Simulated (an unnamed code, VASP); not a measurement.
# Timings for Na2Cl2: PBEsol, HSE06 and more

The system is an interface cell of composition Na2Cl2.

Cell: 4 atoms, edges of 3.960, 3.960 and 5.600 Å, angles of 90°. Single points with forces, populations and analysis of states, computed with the unnamed code. Settings: a 4×4×2 k mesh; no spin polarisation. Hardware for each run: one NVIDIA H100 GPU and 2 threads of an AMD EPYC 7R13 (Zen 3).

| Method | Basis | Gap (eV) | Notes |
| --- | --- | --- | --- |
| r²SCAN | PAW, 500 eV | 5.99 | also fields on a grid |
| HSE06 | PAW, 420 eV | 6.57 |  |

The cell is the same as above. Single points with forces and stress, run with VASP 6.6.1. Settings: no spin polarisation. Each run used 1 MPI rank on an Intel Xeon Platinum 8259CL (Cascade Lake).

| Method | Basis | k mesh | Gap (eV) | Wall time | Notes |
| --- | --- | --- | --- | --- | --- |
| PBEsol | PAW (Cl, Na_pv), 400 eV | 6×6×4 | 5.01 | 25 s |  |
| r²SCAN | PAW (Cl, Na_pv), 440 eV | 4×4×2 | 6.01 | 53 s | also fields on a grid |
| HSE06 | PAW (Cl, Na_pv), 400 eV | 4×4×2 | 6.56 | 7.6 min |  |

No ratio to PBEsol is drawn for r²SCAN or HSE06, since the runs differ in settings. The times of r²SCAN and HSE06 include a first step with PBE, which took 13 s and 11 s.

The HSE06 (unnamed code) run was launched with `dft run in.yaml --threads 2 --pin off --max-ram 20900MiB --runs-dir r --events-out ev --progress --plain --backend cuda --devices 0, --max-vram 18GiB`.

Times are wall-clock times, each measured once on a host shared with other jobs, which makes it rough. Other jobs may have used the GPU too. The unnamed code was a development build of December 2026. Gaps lie between the cell's highest filled and lowest empty level on the k mesh. Results belong to these settings; their convergence is not shown here.
